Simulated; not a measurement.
# C4H6SSe at 3 levels of theory: results, times and hardware

C4H6SSe (SMILES S=C1CC[Se]C1) has 12 atoms, and is taken here as neutral and with spin multiplicity 1. A run at the CCSD(T)/def2-SVP level (136 basis functions) took 26 s, on 4 threads of an Arm Neoverse V1.

Neighbour distances: C–Se 1.99 Å, C–S 1.63 Å, C–C 1.51 to 1.53 Å, C–H 1.10 to 1.11 Å. Single points, computed with an electronic-structure code. Each run used 4 threads of an Arm Neoverse V1.

| Method | Basis | Energy (hartree) | Correlation energy (hartree) | Wall time | Notes |
| --- | --- | --- | --- | --- | --- |
| MP2 | def2-TZVPP (298 functions) | −2953.48904 | −1.10693 | 9.6 s | 18 frozen orbitals |
| CCSD(T) | def2-SVP (136 functions) | −2952.76843 | −0.99436 | 26 s | 18 frozen orbitals |

No ratio is drawn from the two times, since the runs differ in settings.

Another geometry was used too. Neighbour distances: C–Se 1.97 Å, C–S 1.62 Å, C–C 1.49 to 1.52 Å, C–H 1.09 to 1.10 Å. Single point, computed with an electronic-structure code. Settings: def2-SVP (136 functions); no search from other starts. r²SCAN-D4 took 2.1 s on 4 threads of an Arm Neoverse V1. Result: energy −2955.10690 hartree.

The CCSD(T)/def2-SVP run was launched with `dft run input.yaml --threads 4 --pin off --max-ram 7830MiB --events-out events.jsonl --progress --plain --runs-dir runs`.

Each time is the wall time of a single run on a shared host, where other jobs can slow it. The times of the program are those of a development build of December 2026. Unless noted, its times include a search for a lower state from other starts. Results belong to these settings; their convergence is not shown here.
